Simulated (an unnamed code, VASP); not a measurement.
What PBE and HSE06 cost for BiTe

The system is a crystal of composition BiTe. A run at the HSE06 level (4 atoms, 4×4×4 k mesh) needed 80 min in VASP, with 1 MPI rank on an Intel Xeon (Emerald Rapids).

Cell: 4 atoms, space group P6_3/mmc, edges of 5.506, 5.506 and 6.443 Å, angles of 90°, 90° and 120°, 42.29 Å³ per atom. Single points with forces and stress, run with VASP 6.6.1. Settings: no spin polarisation.

Method  Basis                   k mesh  Gap (eV)  Pressure (GPa)  Wall time  Hardware                                 Notes
PBE     PAW (Bi_d, Te), 500 eV  8×8×4   none      −0.1            81 s       1 MPI rank, Intel Xeon (Emerald Rapids)  also fields on a grid
r²SCAN  PAW (Bi_d, Te), 550 eV  8×8×4   none      −0.7            6.3 min    1 MPI rank, Intel Xeon
HSE06   PAW (Bi_d, Te), 400 eV  4×4×4   none      −1.4            80 min     1 MPI rank, Intel Xeon (Emerald Rapids)

No ratio to PBE is drawn for r²SCAN or HSE06, since the runs differ in hardware or settings. The times of r²SCAN and HSE06 include a first step with PBE, which took 88 s and 21 s.

Starting cell: 4 atoms, space group P6_3/mmc, edges of 4.715, 4.715 and 6.735 Å, angles of 90°, 90° and 120°, 32.42 Å³ per atom. Relaxations of cell and atoms, run with the unnamed code. Settings: a 6×6×4 k mesh; no spin polarisation.

Method  Basis        Relaxed volume (Å³/atom)  Gap (eV)
PBE     PAW, 420 eV  35.90                     none
r²SCAN  PAW, 500 eV  35.16                     none

Each step of the HSE06 run was launched with:
    mpirun -np 1 vasp_std > vasp.out

Each time is the wall time of a single run on a shared host, where other jobs can slow it. The results hold for the settings shown, and need not be converged.
